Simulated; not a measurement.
# How long does RPA@PBE take for Hf5?

Hf5 has 5 atoms, and is taken here with a charge of +1 and with spin multiplicity 2. A run at the RPA@PBE/def2-TZVP level (200 basis functions) took 23 s, on 4 threads of an Arm Neoverse V1, building on an earlier run. Every run below took under five minutes.

Neighbour distances: Hf–Hf 2.80 to 2.86 Å. Single points, computed with an electronic-structure code. Settings: def2-TZVP (200 functions); unrestricted; no search from other starts; core potential; started from an earlier run. Each one ran with 4 threads of an Arm Neoverse V1.

| Method | Energy (hartree) | Correlation energy (hartree) | Wall time | Notes |
| --- | --- | --- | --- | --- |
| PBE-D4 | −239.80709 | – | 18 s | also forces |
| r²SCAN-D4 | −239.74623 | – | 74 s |  |
| LC-ωPBE | −239.56029 | – | 58 s |  |
| PBE0-D4 | −239.57855 | – | 40 s |  |
| PBE-QIDH | −239.10277 | – | 74 s | no frozen orbitals |
| MP2 | −238.26737 | −1.45604 | 44 s | no frozen orbitals |
| RPA@PBE | −238.84073 | −2.18344 | 23 s | no frozen orbitals |

No ratio to PBE-D4 is drawn for the higher levels, since the runs differ in settings. ⟨S²⟩ of the unrestricted determinant reaches 4.49, against 0.75 for a pure spin state.

The RPA@PBE run was launched with `dft run in.yaml --threads 4 --pin off --events-out ev --progress --plain --max-ram 4787MiB`.

Times are wall-clock times, each measured once on a host shared with other jobs, which makes it rough. The times of the program are those of a development build of December 2026. Results belong to these settings; their convergence is not shown here.
